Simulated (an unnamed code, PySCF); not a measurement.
# How long does CCSD(T) take for C3H12AlNO?

C3H12AlNO (SMILES C[NH][AlH2-][O+](C)C) has 18 atoms, and is taken here as neutral and with spin multiplicity 1. A run at the CCSD(T)/def2-SVP level (148 basis functions) needed 33 s in the unnamed code, on 4 threads of an Arm Neoverse V1.

Neighbour distances include: Al–O 2.02 Å, Al–N 1.81 Å, C–O 1.43 Å, C–N 1.45 Å. Single points, run with the unnamed code. Each one ran with 4 threads of an Arm Neoverse V1.
- MP2 (def2-TZVPP, 365 functions; 10 frozen orbitals): 9.9 s; energy −493.02558 hartree, correlation energy −1.08382 hartree
- CCSD(T) (def2-SVP, 148 functions; 10 frozen orbitals): 33 s; energy −492.54596 hartree, correlation energy −0.97284 hartree

No ratio is drawn from the two times, since the runs differ in settings.

Another geometry was used too. Neighbour distances include: Al–O 1.90 Å, Al–N 1.80 Å, C–O 1.41 Å, C–N 1.45 Å. TDDFT calculation with polarisability, computed with PySCF 2.14.0 (with in-house routines). Settings: def2-SVPD (223 functions); density fitting; PBE0 (6 singlets and 2 triplets). Result: lowest singlet excitation 4.61 eV, HOMO–LUMO gap 5.54 eV.

Neighbour distances include: Al–O 1.90 Å, Al–N 1.80 Å, C–O 1.41 Å, C–N 1.45 Å. Single point, run with the unnamed code. Settings: def2-SVP (148 functions); no search from other starts. r²SCAN-D4 took 2.3 s on 4 threads of an Arm Neoverse V1. Result: energy −493.50168 hartree.

The CCSD(T)/def2-SVP run was launched with `dft run input.yaml --threads 4 --pin off --max-ram 7830MiB --events-out events.jsonl --progress --plain --runs-dir runs`.

Each time is the wall time of a single run on a shared host, where other jobs can slow it. The times of the unnamed code are those of a development build of December 2026. Unless noted, its times include a search for a lower state from other starts. Results belong to these settings; their convergence is not shown here.
